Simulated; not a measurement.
# The cost of calculations on AlGeH3F

AlGeH3F has 6 atoms, and is taken here as neutral and with spin multiplicity 2. A run at the r²SCAN-D4/def2-SVP level (79 basis functions) finished in 5.1 s, on 1 thread of an Intel Xeon Platinum 8259CL (Cascade Lake).

Neighbour distances: Al–Ge 2.49 Å, Al–F 1.65 Å, Ge–H 1.62 Å, Al–H 1.55 to 1.65 Å. Single points, run with an electronic-structure code. Settings: unrestricted. Hardware for each run: 1 thread of an Intel Xeon Platinum 8259CL (Cascade Lake).

| Method | Basis | Energy (hartree) | Wall time | Notes |
| --- | --- | --- | --- | --- |
| r²SCAN-D4 | def2-SVP (79 functions) | −2420.58653 | 5.1 s | no search from other starts |
| HF | STO-3G (35 functions) | −2390.46168 | 0.81 s |  |

No ratio is drawn from the two times, since the runs differ in settings.

The r²SCAN-D4/def2-SVP run was launched with `dft run input.yaml --threads 1 --pin off --max-ram 2610MiB --events-out events.jsonl --progress --plain --runs-dir runs`.

Times are wall-clock times, each measured once on a shared host, where other jobs can slow it. The program was a development build of December 2026, and later builds may differ in speed. Unless noted, its times include a search for a lower state from other starts. Results belong to these settings; their convergence is not shown here.
